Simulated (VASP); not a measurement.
How long does r²SCAN take for SrCaZnSi2O7?

The system is a periodic cell of composition SrCaZnSi2O7. A run at the r²SCAN level (24 atoms, 5×3×3 k mesh) finished in 4.5 min in VASP, on one NVIDIA H100 GPU and 4 MPI ranks on an AMD EPYC 7R13 (Zen 3).

Cell: 24 atoms, space group P2_1, edges of 5.133, 8.014 and 8.006 Å, angles of 90°, 90.9° and 90°, 13.72 Å³ per atom. Single points with forces, stress and field gradients, run with VASP 6.6.1. Settings: a 5×3×3 k mesh; no spin polarisation.

Method  Basis                                  Gap (eV)  Pressure (GPa)  Largest force (eV/Å)  Wall time  Hardware
PBE     PAW (Ca_sv, O, Si, Sr_sv, Zn), 520 eV  4.01      0.1             0.157                 17 min     1 MPI rank, Intel Xeon Platinum 8488C (Sapphire Rapids)
r²SCAN  PAW (Ca_sv, O, Si, Sr_sv, Zn), 580 eV  4.54      −4.3            0.470                 4.5 min    1 × NVIDIA H100 + 4 MPI ranks, AMD EPYC 7R13 (Zen 3)

No ratio is drawn from the two times, since the runs differ in hardware and settings. The time of r²SCAN includes a first step with PBE, which took 2.2 min. A busy host probably lengthened the run of r²SCAN.

Each step of the r²SCAN run was launched with:
    mpirun -np 4 vasp_std > vasp.out

Times are wall-clock times, each measured once on a host shared with other jobs, which makes it rough. Other jobs may have used the GPU too. Gaps are read on the k mesh, which can miss the band edges. Results belong to these settings; their convergence is not shown here.
